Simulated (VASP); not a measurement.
# Timings for CmGe: PBE and r²SCAN

The system is a crystal of composition CmGe. A run at the r²SCAN level (4 atoms, 10×10×5 k mesh) needed 51 min in VASP, with 1 MPI rank on an Intel Xeon.

Cell: 4 atoms, space group P4/mmm, edges of 3.752, 3.752 and 6.627 Å, angles of 90°, 23.32 Å³ per atom. Single points with forces, stress and populations, run with VASP 6.6.1. Settings: a 10×10×5 k mesh; spin-polarised.
- PBE (plane waves to 500 eV with PAW (Cm, Ge_d); also fields on a grid): 11 min with 1 MPI rank on an AMD EPYC (Zen 5); no gap, pressure −0.3 GPa
- r²SCAN (plane waves to 800 eV with PAW (Cm, Ge_d)): 51 min with 1 MPI rank on an Intel Xeon; no gap, pressure −0.4 GPa

No ratio is drawn from the two times, since the runs differ in hardware and settings. The time of r²SCAN includes a first step with PBE, which took 25 min.

Each step of the r²SCAN run was launched with `mpirun -np 1 vasp_std > vasp.out`.

Each time is the wall time of a single run on a shared host, where other jobs can slow it. Some runs may not have reached the lowest state. The results hold for the settings shown, and need not be converged.
